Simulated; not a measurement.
# Timings for Mg2Al: PBEsol and r²SCAN

The system is a crystal of composition Mg2Al. A relaxation of cell and atoms at the r²SCAN level (6 atoms, 8×8×8 k mesh) finished in 2.9 min, on 1 thread of an AMD EPYC 7R43 (Zen 3). Every run below took under five minutes.

Starting cell: 6 atoms, space group C2/c, edges of 5.301 Å, angles of 80.4°, 70.5° and 60°, 20.27 Å³ per atom. Relaxation of cell and atoms, run with an electronic-structure code. Further output: fields on a grid. Settings: plane waves to 500 eV with PAW; an 8×8×8 k mesh; no spin polarisation. r²SCAN took 2.9 min on 1 thread of an AMD EPYC 7R43 (Zen 3). Result: relaxed volume 20.15 Å³/atom, no gap.

Starting cell: 6 atoms, space group C2/m, edges of 5.308 Å, angles of 80.4°, 70.5° and 60°, 20.35 Å³ per atom. Relaxation of cell and atoms, run with an electronic-structure code. Settings: plane waves to 420 eV with PAW; an 8×8×8 k mesh; no spin polarisation. PBEsol took 97 s on 1 thread of an Intel Xeon Platinum 8259CL (Cascade Lake). Result: relaxed volume 20.19 Å³/atom, no gap.

The r²SCAN run was launched with `dft run input.yaml --threads 1 --pin off --max-ram 2560MiB --backend cpu --events-out ev --progress --plain --runs-dir out`.

Each time is the wall time of a single run on a host shared with other jobs, which makes it rough. The program was a development build of December 2026, and later builds may differ in speed. Results belong to these settings; their convergence is not shown here.
